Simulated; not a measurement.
# What r²SCAN and CCSD(T) cost for SnSiH3F2

SnSiH3F2 (SMILES F[SiH](F)[SnH2]) has 7 atoms, and is taken here as neutral and with spin multiplicity 2. A run at the CCSD(T)/def2-SVP level (87 basis functions) finished in 11 s, on 2 threads of an Intel Xeon 6975P-C (Granite Rapids). Every run below took under a minute.

Neighbour distances: Sn–Si 2.57 Å, Si–F 1.62 Å, Sn–H 1.72 Å, Si–H 1.49 Å. Single points, run with an electronic-structure code. Settings: unrestricted; core potential. Each run used 2 threads of an Intel Xeon 6975P-C (Granite Rapids).
- PBE0 (def2-TZVPD, 206 functions; also forces): 5.4 s; energy −705.16637 hartree, dipole 1.62 D
- MP2 (def2-TZVPP, 196 functions; 11 frozen orbitals): 3.9 s; energy −704.04326 hartree, correlation energy −0.92743 hartree
- CCSD(T) (def2-SVP, 87 functions; 11 frozen orbitals): 11 s; energy −703.33921 hartree, correlation energy −0.60477 hartree

No ratio to PBE0/def2-TZVPD is drawn for MP2/def2-TZVPP or CCSD(T)/def2-SVP, since the runs differ in settings.

Another geometry was used too. Neighbour distances: Sn–Si 2.61 Å, Si–F 1.60 Å, Sn–H 1.76 Å, Si–H 1.45 Å. Single point, run with an electronic-structure code. Settings: def2-SVP (87 functions); unrestricted; no search from other starts; core potential. r²SCAN-D4 took 1.5 s on 2 threads of an Intel Xeon 6975P-C (Granite Rapids). Result: energy −705.06014 hartree.

The CCSD(T)/def2-SVP run was launched with `dft run input.yaml --threads 2 --pin off --max-ram 4350MiB --events-out events.jsonl --progress --plain --runs-dir runs`.

Each time is the wall time of a single run on a shared host, where other jobs can slow it. The program was a development build of December 2026, and later builds may differ in speed. Unless noted, its times include a search for a lower state from other starts. The results hold for the settings shown, and need not be converged.
